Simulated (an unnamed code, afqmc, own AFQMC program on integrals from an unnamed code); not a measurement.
# How long does CCSD(T) take for MoHOClF3?

MoHOClF3 has 7 atoms, and is taken here as neutral and with spin multiplicity 4, which need not be its ground state. A run at the CCSD(T)/def2-QZVPP level (409 basis functions) needed 6.3 min in the unnamed code, on one NVIDIA H100 GPU and 1 thread of an AMD EPYC 7R13 (Zen 3).

Neighbour distances: Mo–Cl 2.55 Å, Mo–F 1.83 to 1.86 Å, Mo–O 1.99 Å, O–H 0.97 Å. Single points, computed with the unnamed code. Settings: unrestricted; core potential. Each run used one NVIDIA H100 GPU and 1 thread of an AMD EPYC 7R13 (Zen 3).

| Method | Basis | Energy (hartree) | Correlation energy (hartree) | Wall time | Notes |
| --- | --- | --- | --- | --- | --- |
| PBE | def2-TZVP (207 functions) | −903.55108 | – | 7.0 s |  |
| r²SCAN | def2-TZVP (207 functions) | −903.91878 | – | 7.0 s |  |
| B3LYP | def2-TZVP (207 functions) | −904.09264 | – | 4.6 s |  |
| PBE0 | def2-TZVP (207 functions) | −903.52079 | – | 6.0 s |  |
| ωB97M-V | def2-TZVP (207 functions) | −903.83765 | – | 12 s |  |
| B2PLYP | def2-TZVP (207 functions) | −903.53255 | – | 5.5 s | 13 frozen orbitals |
| CCSD(T) | def2-TZVPP (236 functions) | −902.52713 | −1.43757 | 27 s | 13 frozen orbitals |
| CCSD(T) | def2-QZVPP (409 functions) | −902.68366 | −1.55870 | 6.3 min | 13 frozen orbitals |

No ratio to PBE/def2-TZVP is drawn for the higher levels, because of different settings or searches for a lower state.

The geometry is the same as above. Single point, run with afqmc (an in-house AFQMC program). Settings: def2-SVP (110 functions); unrestricted; 41 correlated electrons; integrals made beforehand. AFQMC/CISD (phaseless, with the CISD trial state; statistical error 0.82 millihartree) result: energy −901.50719 hartree.

The CCSD(T)/def2-QZVPP run was launched with `dft run in.yaml --threads 1 --pin off --events-out ev --progress --plain --max-ram 24576MiB --backend cuda --devices 0, --max-vram 18GiB`.

Each time is the wall time of a single run on a host shared with other jobs, which makes it rough. Other jobs may have used the GPU too. The times of the unnamed code are those of a development build of December 2026. Unless noted, its times include a search for a lower state from other starts. Results belong to these settings; their convergence is not shown here.
